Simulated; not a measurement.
# Timings for C7H5F: r²SCAN, CCSD(T) and more

C7H5F (SMILES C#CC1=C(F)CC=C1) has 13 atoms, and is taken here as neutral and with spin multiplicity 1. A run at the CCSD(T)/def2-SVP level (137 basis functions) needed 71 s, on 2 threads of an Intel Xeon at 2.5 GHz (Skylake/Cascade Lake).

Neighbour distances: C–F 1.33 Å, C–C 1.21 to 1.51 Å, C–H 1.07 to 1.11 Å. Single points, run with an electronic-structure code. Each run used 2 threads of an Intel Xeon at 2.5 GHz (Skylake/Cascade Lake).

| Method | Basis | Energy (hartree) | Correlation energy (hartree) | Wall time | Notes |
| --- | --- | --- | --- | --- | --- |
| MP2 | def2-TZVPP (318 functions) | −368.78798 | −1.33219 | 37 s | 8 frozen orbitals |
| CCSD(T) | def2-SVP (137 functions) | −368.20691 | −1.17109 | 71 s | 8 frozen orbitals |

No cost ratio is given, since the runs differ in settings.

Another geometry was used too. Neighbour distances: C–F 1.34 Å, C–C 1.20 to 1.49 Å, C–H 1.05 to 1.09 Å. Single point, run with an electronic-structure code. Settings: def2-SVP (137 functions); no search from other starts. r²SCAN-D4 took 4.5 s on 2 threads of an Intel Xeon at 2.5 GHz (Skylake/Cascade Lake). Result: energy −369.00537 hartree, HOMO–LUMO gap 3.64 eV.

The CCSD(T)/def2-SVP run was launched with `dft run input.yaml --threads 2 --pin off --max-ram 5220MiB --events-out events.jsonl --progress --plain --runs-dir runs`.

Times are wall-clock times, each measured once on a host shared with other jobs, which makes it rough. The times of the program are those of a development build of December 2026. Unless noted, its times include a search for a lower state from other starts. The results hold for the settings shown, and need not be converged.
